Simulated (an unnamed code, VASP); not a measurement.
Ga6P6 at 2 levels of theory: results, times and hardware

The system is an interface cell of composition Ga6P6. A relaxation of the atoms and part of the cell at the r²SCAN level (12 atoms, 9×9×2 k mesh) took 21 s in the unnamed code, on 4 threads of an AMD EPYC 9R45 (Zen 5).

Starting cell: 12 atoms, edges of 3.855, 3.855 and 18.885 Å, angles of 90°, 90° and 120°. Relaxation of the atoms and part of the cell, computed with the unnamed code. Settings: plane waves to 500 eV with PAW (an earlier set); a 9×9×2 k mesh; no spin polarisation. r²SCAN took 21 s on 4 threads of an AMD EPYC 9R45 (Zen 5). Result: gap 1.81 eV.

Another structure of this composition: 12 atoms, edges of 3.846, 3.846 and 18.919 Å, angles of 90°, 90° and 120°. Single point with forces and stress, computed with VASP 6.6.1. Settings: plane waves to 520 eV with PAW (Ga_d, P); a 12×12×2 k mesh; no spin polarisation; PBEsol. Result: no gap, largest force 0.014 eV/Å.

The r²SCAN run was launched with:
    dft run input.yaml --threads 4 --pin off --max-ram 10240MiB --backend cpu --events-out ev --progress --plain --runs-dir out

Times are wall-clock times, each measured once on a shared host, where other jobs can slow it. The times of the unnamed code are those of a development build of December 2026. Gaps lie between the cell's highest filled and lowest empty level on the k mesh. Results belong to these settings; their convergence is not shown here.
